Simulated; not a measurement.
# The cost of calculations on CH2ClMg

CH2ClMg has 5 atoms, and is taken here as neutral and with spin multiplicity 2. A run at the CCSD(T)/def2-TZVPP level (133 basis functions) needed 8.5 s, on 2 threads of an AMD EPYC 9R45 (Zen 5).

Neighbour distances: Mg–Cl 2.73 Å, C–Cl 1.84 Å, Mg–C 2.11 Å, C–H 1.09 Å. Single points, run with an electronic-structure code. Settings: def2-TZVPP (133 functions); unrestricted. Hardware for each run: 2 threads of an AMD EPYC 9R45 (Zen 5).
- PBE-D4: 0.90 s; energy −699.21414 hartree
- r²SCAN-D4: 1.6 s; energy −699.49619 hartree
- B3LYP-D4: 1.1 s; energy −699.61992 hartree
- PBE0-D4: 1.1 s; energy −699.27388 hartree
- ωB97M-V: 3.5 s; energy −699.51560 hartree
- CCSD(T) (7 frozen orbitals): 8.5 s; energy −698.73795 hartree, correlation energy −0.59921 hartree

No ratio to PBE-D4 is drawn for the higher levels, because of different settings or searches for a lower state.

The CCSD(T) run was launched with `dft run in.yaml --threads 2 --pin off --events-out ev --progress --plain --max-ram 4352MiB`.

Times are wall-clock times, each measured once on a shared host, where other jobs can slow it. The program was a development build of December 2026, and later builds may differ in speed. Unless noted, its times include a search for a lower state from other starts. Results belong to these settings; their convergence is not shown here.
